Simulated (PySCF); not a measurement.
How long does PBE0 take for C3H7BO2?

C3H7BO2 (SMILES C=CB(O)OC) has 13 atoms, and is taken here as neutral and with spin multiplicity 1. An NMR calculation at the PBE0/pcSseg-1 level (137 basis functions) took 17 s in PySCF, on 1 thread of an Arm Neoverse N1. Every run below took under a minute.

Neighbour distances include: C–O 1.41 Å, B–O 1.35 to 1.37 Å, C–C 1.33 Å, B–C 1.58 Å. NMR calculations, computed with PySCF 2.14.0 (with in-house routines). Settings: density fitting.

Method    Basis                     Mean C shielding (ppm)  Mean H shielding (ppm)  HOMO–LUMO gap (eV)  Wall time  Hardware                   Notes
PBE0      pcSseg-1 (137 functions)  75.3                    26.69                   7.31                17 s       1 thread, Arm Neoverse N1
mPW1PW91  cc-pVDZ (119 functions)   93.5                    26.71                   7.37                9.7 s      1 thread, Arm Neoverse V1  continuum solvent, dichloromethane; also field gradients
ωB97X     pcSseg-0 (68 functions)   82.2                    28.13                   12.13               3.5 s      1 thread, Arm Neoverse V1

No ratio to PBE0/pcSseg-1 is drawn for mPW1PW91/cc-pVDZ or ωB97X/pcSseg-0, since the runs differ in hardware and settings.

Each time is the wall time of a single run on a host shared with other jobs, which makes it rough. The results hold for the settings shown, and need not be converged.
